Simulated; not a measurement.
# Al2SnH2O: results and run times by method

Al2SnH2O has 6 atoms, and is taken here as neutral and with spin multiplicity 1. A run at the CCSD(T)/def2-SVP level (86 basis functions) took 6.9 s, on 1 thread of an Arm Neoverse V1. Every run below took under a minute.

Neighbour distances: Al–Sn 2.54 Å, Al–O 1.73 to 1.74 Å, Sn–H 1.95 Å. Single points, run with an electronic-structure code. Settings: core potential. Each run used 1 thread of an Arm Neoverse V1.
- PBE0 (def2-TZVPD, 200 functions; also forces): 15 s; energy −775.41432 hartree, HOMO–LUMO gap 4.17 eV, dipole 0.44 D
- MP2 (def2-TZVPP, 193 functions; 15 frozen orbitals): 10 s; energy −774.03381 hartree, correlation energy −0.69535 hartree
- CCSD(T) (def2-SVP, 86 functions; 15 frozen orbitals): 6.9 s; energy −773.51468 hartree, correlation energy −0.44927 hartree

No ratio to PBE0/def2-TZVPD is drawn for MP2/def2-TZVPP or CCSD(T)/def2-SVP, since the runs differ in settings.

Another geometry was used too. Neighbour distances: Al–Sn 2.54 Å, Al–O 1.68 to 1.69 Å, Sn–H 1.82 Å. Single point, run with an electronic-structure code. Settings: def2-SVP (86 functions); no search from other starts; core potential. r²SCAN-D4 took 3.3 s on 1 thread of an Arm Neoverse V1. Result: energy −775.42406 hartree.

The CCSD(T)/def2-SVP run was launched with `dft run input.yaml --threads 1 --pin off --max-ram 2610MiB --events-out events.jsonl --progress --plain --runs-dir runs`.

Times are wall-clock times, each measured once on a host shared with other jobs, which makes it rough. The program was a development build of December 2026, and later builds may differ in speed. Unless noted, its times include a search for a lower state from other starts. The results hold for the settings shown, and need not be converged.
